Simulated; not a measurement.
# The cost of calculations on YOs2Sn2

The system is a crystal of composition YOs2Sn2. A relaxation of cell and atoms at the r²SCAN level (5 atoms, 12×12×12 k mesh) took 5.9 min, on 1 thread of an Arm Neoverse V1. Every run below took under ten minutes.

Starting cell: 5 atoms, space group I4/mmm, edges of 6.166 Å, angles of 137.2°, 137.2° and 62.1°, 21.37 Å³ per atom. Relaxation of cell and atoms, computed with an electronic-structure code. Settings: plane waves to 500 eV with PAW; a 12×12×12 k mesh; no spin polarisation. r²SCAN took 5.9 min on 1 thread of an Arm Neoverse V1. Result: relaxed volume 21.40 Å³/atom, no gap.

Starting cell: 5 atoms, space group I4/mmm, edges of 6.172 Å, angles of 137.8°, 137.8° and 61.2°, 20.97 Å³ per atom. Relaxation of cell and atoms, run with an electronic-structure code. Settings: plane waves to 420 eV with PAW; a 12×12×12 k mesh; no spin polarisation. PBEsol took 3.1 min on 1 thread of an Arm Neoverse V2. Result: relaxed volume 20.90 Å³/atom, no gap.

The r²SCAN run was launched with `dft run input.yaml --threads 1 --pin off --max-ram 2560MiB --backend cpu --events-out ev --progress --plain --runs-dir out`.

Each time is the wall time of a single run on a host shared with other jobs, which makes it rough. The program was a development build of December 2026, and later builds may differ in speed. Results belong to these settings; their convergence is not shown here.
